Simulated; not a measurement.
# How long does CCSD(T) take for C5H8O2?

C5H8O2 has 15 atoms, and is taken here with a charge of +1 and with spin multiplicity 2. A run at the CCSD(T)/def2-TZVPP level (329 basis functions) took 90 s, on one NVIDIA H100 GPU and 2 threads of an AMD EPYC 7R13 (Zen 3). Every run below took under five minutes.

Neighbour distances: C–O 1.21 to 1.34 Å, C–C 1.33 to 1.53 Å, O–H 0.97 Å, C–H 1.08 to 1.09 Å. Single points, computed with an electronic-structure code. Settings: unrestricted. Each run used one NVIDIA H100 GPU and 2 threads of an AMD EPYC 7R13 (Zen 3).

| Method | Basis | Energy (hartree) | Correlation energy (hartree) | Wall time | Notes |
| --- | --- | --- | --- | --- | --- |
| PBE-D4 | def2-TZVPP (329 functions) | −345.17751 | – | 9.5 s |  |
| r²SCAN-D4 | def2-TZVPP (329 functions) | −345.39367 | – | 8.5 s |  |
| B3LYP-D4 | def2-TZVPP (329 functions) | −345.59763 | – | 13 s |  |
| PBE0-D4 | def2-TZVPP (329 functions) | −345.18399 | – | 6.5 s |  |
| ωB97M-V | def2-TZVPP (329 functions) | −345.43487 | – | 22 s |  |
| B2PLYP | def2-TZVPP (329 functions) | −345.29420 | – | 12 s | 7 frozen orbitals |
| MP2 | def2-QZVPP (639 functions) | −344.87290 | −1.31377 | 16 s | 7 frozen orbitals |
| CCSD(T) | def2-TZVPP (329 functions) | −344.87678 | −1.33301 | 90 s | 7 frozen orbitals |

No ratio to PBE-D4/def2-TZVPP is drawn for the higher levels, because of different settings or searches for a lower state.

The CCSD(T)/def2-TZVPP run was launched with `dft run in.yaml --threads 2 --pin off --events-out ev --progress --plain --max-ram 22528MiB --backend cuda --devices 0, --max-vram 18GiB`.

Times are wall-clock times, each measured once on a shared host, where other jobs can slow it. Other jobs may have used the GPU too. The program was a development build of December 2026, and later builds may differ in speed. Unless noted, its times include a search for a lower state from other starts. The results hold for the settings shown, and need not be converged.
